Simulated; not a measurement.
# CH4GeS at 7 levels of theory: results, times and hardware

CH4GeS has 7 atoms, and is taken here with a charge of +1 and with spin multiplicity 2. A run at the CCSD(T)/def2-QZVPP level (336 basis functions) needed 41 s, on one NVIDIA H100 GPU and 2 threads of an AMD EPYC 7R13 (Zen 3). Every run below took under a minute.

Neighbour distances: Ge–S 2.23 Å, Ge–C 2.00 Å, S–H 1.34 Å, C–H 1.09 Å. Single points, run with an electronic-structure code. Settings: unrestricted.

| Method | Basis | Energy (hartree) | Correlation energy (hartree) | Wall time | Hardware | Notes |
| --- | --- | --- | --- | --- | --- | --- |
| PBE-D4 | def2-TZVPP (177 functions) | −2514.90206 | – | 3.8 s | 2 threads, AMD EPYC 7R13 (Zen 3) |  |
| r²SCAN-D4 | def2-TZVPP (177 functions) | −2515.37453 | – | 8.5 s | 2 threads, AMD EPYC 7R13 (Zen 3) |  |
| B3LYP-D4 | def2-TZVPP (177 functions) | −2515.51189 | – | 8.0 s | 2 threads, AMD EPYC 7R13 (Zen 3) |  |
| PBE0-D4 | def2-TZVPP (177 functions) | −2514.98783 | – | 8.5 s | 2 threads, AMD EPYC 7R13 (Zen 3) |  |
| ωB97M-V | def2-TZVPP (177 functions) | −2515.26778 | – | 15 s | 2 threads, AMD EPYC 7R13 (Zen 3) |  |
| B2PLYP | def2-TZVPP (177 functions) | −2514.90000 | – | 9.5 s | 2 threads, AMD EPYC 7R13 (Zen 3) | 15 frozen orbitals |
| CCSD(T) | def2-TZVPP (177 functions) | −2513.46927 | −0.61928 | 8.5 s | 1 × NVIDIA H100 + 2 threads, AMD EPYC 7R13 (Zen 3) | 15 frozen orbitals |
| CCSD(T) | def2-QZVPP (336 functions) | −2513.79282 | −0.88784 | 41 s | 1 × NVIDIA H100 + 2 threads, AMD EPYC 7R13 (Zen 3) | 15 frozen orbitals |

No ratio to PBE-D4/def2-TZVPP is drawn for the higher levels, because of different hardware or settings or searches for a lower state.

The CCSD(T)/def2-QZVPP run was launched with `dft run in.yaml --threads 2 --pin off --events-out ev --progress --plain --max-ram 22528MiB --backend cuda --devices 0, --max-vram 18GiB`.

Times are wall-clock times, each measured once on a host shared with other jobs, which makes it rough. Other jobs may have used the GPU too. The times of the program are those of a development build of December 2026. Unless noted, its times include a search for a lower state from other starts. Results belong to these settings; their convergence is not shown here.
